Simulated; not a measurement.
# How long does CCSD(T) take for C4H8B2Si?

C4H8B2Si (SMILES BC1=C[SiH2]C=C1B) has 15 atoms, and is taken here as neutral and with spin multiplicity 1. A run at the CCSD(T)/def2-SVP level (142 basis functions) took 16 s, on 2 threads of an Intel Xeon 6975P-C (Granite Rapids). Every run below took under a minute.

Neighbour distances include: Si–C 1.88 Å, C–C 1.37 to 1.51 Å, B–C 1.55 Å, Si–H 1.49 Å. Single points, run with an electronic-structure code. Each run used 2 threads of an Intel Xeon 6975P-C (Granite Rapids).
- MP2 (def2-TZVPP, 340 functions; 11 frozen orbitals): 13 s; energy −495.38304 hartree, correlation energy −0.93914 hartree
- CCSD(T) (def2-SVP, 142 functions; 11 frozen orbitals): 16 s; energy −494.99701 hartree, correlation energy −0.87849 hartree

No cost ratio is given, since the runs differ in settings.

Another geometry was used too. Neighbour distances include: Si–C 1.88 Å, C–C 1.36 to 1.49 Å, B–C 1.55 Å, Si–H 1.46 Å. Single point, computed with an electronic-structure code. Settings: def2-SVP (142 functions); no search from other starts. r²SCAN-D4 took 1.6 s on 2 threads of an Intel Xeon 6975P-C (Granite Rapids). Result: energy −495.93456 hartree, HOMO–LUMO gap 2.93 eV.

The CCSD(T)/def2-SVP run was launched with `dft run input.yaml --threads 2 --pin off --max-ram 5220MiB --events-out events.jsonl --progress --plain --runs-dir runs`.

Each time is the wall time of a single run on a host shared with other jobs, which makes it rough. The program was a development build of December 2026, and later builds may differ in speed. Unless noted, its times include a search for a lower state from other starts. The results hold for the settings shown, and need not be converged.
